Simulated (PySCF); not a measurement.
What HCTH407 and PBE0 cost for C6H11P

C6H11P (SMILES CC1=CCP(C)C1) has 18 atoms, and is taken here as neutral and with spin multiplicity 1. An NMR calculation at the PBE0/MINI level (50 basis functions) finished in 4.6 s in PySCF, on 1 thread of an Arm Neoverse V1. Every run below took under a minute.

Neighbour distances: C–P 1.85 to 1.87 Å, C–C 1.32 to 1.50 Å, C–H 1.08 to 1.10 Å. NMR calculations, computed with PySCF 2.14.0 (with in-house routines). Settings: density fitting. Each run used 1 thread of an Arm Neoverse V1.

Method   Basis                     Mean C shielding (ppm)  Mean H shielding (ppm)  HOMO–LUMO gap (eV)  Wall time
HCTH407  pcSseg-1 (181 functions)  118.8                   29.50                   4.97                42 s
PBE0     MINI (50 functions)       169.1                   28.76                   6.97                4.6 s

No cost ratio is given, since the runs differ in settings.

Times are wall-clock times, each measured once on a shared host, where other jobs can slow it. Results belong to these settings; their convergence is not shown here.
